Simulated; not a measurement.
# How long does PBE-QIDH take for TaSCl2F?

TaSCl2F has 5 atoms, and is taken here with a charge of +1 and with spin multiplicity 2. A run at the PBE-QIDH/def2-mTZVPP level (141 basis functions) needed 44 s, on 4 threads of an Arm Neoverse N1. Every run below took under a minute.

Neighbour distances: Ta–Cl 2.27 Å, Ta–S 2.14 Å, Ta–F 1.85 Å. Single point with forces, run with an electronic-structure code. Settings: def2-mTZVPP (141 functions); unrestricted; core potential. PBE-QIDH (16 frozen orbitals) took 44 s on 4 threads of an Arm Neoverse N1. Result: energy −1474.41063 hartree.

Another geometry was used too. Neighbour distances: Ta–Cl 2.26 to 2.32 Å, Ta–S 2.08 Å, Ta–F 1.83 Å. The geometry need not be a minimum. Single point with forces, computed with an electronic-structure code. Settings: def2-SVP (100 functions); unrestricted; core potential. wPBEh took 34 s on 4 threads of an Arm Neoverse N1. Result: energy −1474.35452 hartree.

The PBE-QIDH/def2-mTZVPP run was launched with `dft run in.yaml --threads 4 --pin off --events-out ev --progress --plain --max-ram 10444MiB`.

Times are wall-clock times, each measured once on a shared host, where other jobs can slow it. The times of the program are those of a development build of December 2026. Unless noted, its times include a search for a lower state from other starts. The results hold for the settings shown, and need not be converged.
